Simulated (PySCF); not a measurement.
# C6H7NS at 2 levels of theory: results, times and hardware

C6H7NS (SMILES C=CCc1cnsc1) has 15 atoms, and is taken here as neutral and with spin multiplicity 1. An NMR calculation at the PBE0/pcSseg-1 level (178 basis functions) needed 26 s in PySCF, on 1 thread of an Arm Neoverse V1. Every run below took under a minute.

Neighbour distances include: N–S 1.63 Å, C–S 1.71 Å, C–N 1.30 Å, C–C 1.32 to 1.50 Å. NMR calculations with field gradients, computed with PySCF 2.14.0 (with in-house routines). Settings: pcSseg-1 (178 functions); density fitting. Hardware for each run: 1 thread of an Arm Neoverse V1.
- KT3 (also a triplet excitation): 40 s; mean C shielding 68.1 ppm, mean H shielding 26.13 ppm, HOMO–LUMO gap 4.55 eV
- PBE0: 26 s; mean C shielding 59.6 ppm, mean H shielding 25.91 ppm, HOMO–LUMO gap 6.42 eV

No ratio is drawn from the two times, since the runs differ in settings.

Each time is the wall time of a single run on a shared host, where other jobs can slow it. Results belong to these settings; their convergence is not shown here.
